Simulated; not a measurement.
# K2I at 3 levels of theory: results, times and hardware

K2I has 3 atoms, and is taken here with a charge of +1 and with spin multiplicity 3, which need not be its ground state. A run at the PBE0-D4/def2-TZVP level (116 basis functions) took 5.5 s, on 4 threads of an Arm Neoverse V1. Every run below took under a minute.

Neighbour distances: K–I 3.29 Å, K–K 4.08 Å. Single points, computed with an electronic-structure code. Settings: def2-TZVP (116 functions); unrestricted; no search from other starts; core potential. Each one ran with 4 threads of an Arm Neoverse V1.

| Method | Energy (hartree) | Wall time | Notes |
| --- | --- | --- | --- |
| PBE-D4 | −1496.90771 | 2.4 s | started from an earlier run |
| r²SCAN-D4 | −1497.39845 | 13 s | started from an earlier run |
| PBE0-D4 | −1497.03188 | 5.5 s |  |

No ratio to PBE-D4 is drawn for r²SCAN-D4 or PBE0-D4, because of different settings or a start from an earlier run.

The PBE0-D4 run was launched with `dft run in.yaml --threads 4 --pin off --events-out ev --progress --plain --max-ram 3916MiB`.

Each time is the wall time of a single run on a shared host, where other jobs can slow it. The program was a development build of December 2026, and later builds may differ in speed. Results belong to these settings; their convergence is not shown here.
